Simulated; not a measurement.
# The cost of calculations on CH5BGeO2

CH5BGeO2 has 10 atoms, and is taken here as neutral and with spin multiplicity 1. A run at the CCSD(T)/def2-TZVPP level (242 basis functions) took 2.7 min, on 4 threads of an Intel Xeon Platinum 8259CL (Cascade Lake). Every run below took under five minutes.

Neighbour distances include: Ge–O 1.81 Å, Ge–C 2.29 Å, B–Ge 2.06 Å, C–O 1.42 Å. Single points, run with an electronic-structure code. Each run used 4 threads of an Intel Xeon Platinum 8259CL (Cascade Lake).

| Method | Basis | Energy (hartree) | Correlation energy (hartree) | HOMO–LUMO gap (eV) | Dipole (D) | Wall time | Notes |
| --- | --- | --- | --- | --- | --- | --- | --- |
| PBE-D4 | def2-TZVPP (242 functions) | −2292.90032 | – | 1.72 | 1.95 | 3.1 s | also forces |
| r²SCAN-D4 | def2-TZVPP (242 functions) | −2293.34304 | – | 2.33 | 2.10 | 5.5 s | also forces |
| PBE0-D4 | def2-TZVPP (242 functions) | −2292.96410 | – | 4.14 | – | 3.5 s |  |
| ωB97M-V | def2-TZVPP (242 functions) | −2293.27248 | – | 8.40 | 2.28 | 12 s | also forces |
| ωB97X-V | def2-TZVPP (242 functions) | −2293.21245 | – | 8.76 | – | 8.5 s |  |
| B2PLYP | def2-TZVPP (242 functions) | −2292.93991 | – | – | – | 6.5 s | 13 frozen orbitals |
| MP2 | def2-QZVPP (467 functions) | −2291.96693 | −1.29768 | – | – | 28 s | 13 frozen orbitals |
| CCSD(T) | def2-TZVPP (242 functions) | −2291.66128 | −1.04401 | – | – | 2.7 min | 13 frozen orbitals |

With matching settings and hardware, r²SCAN-D4/def2-TZVPP took about 1.8 times as long as PBE-D4/def2-TZVPP, and ωB97M-V/def2-TZVPP about 3.9 times. No ratio to PBE-D4/def2-TZVPP is drawn for the other higher levels, since the runs differ in settings.

The CCSD(T)/def2-TZVPP run was launched with `dft run in.yaml --threads 4 --pin off --events-out ev --progress --plain --max-ram 10444MiB`.

Times are wall-clock times, each measured once on a shared host, where other jobs can slow it. The times of the program are those of a development build of December 2026. Unless noted, its times include a search for a lower state from other starts. The results hold for the settings shown, and need not be converged.
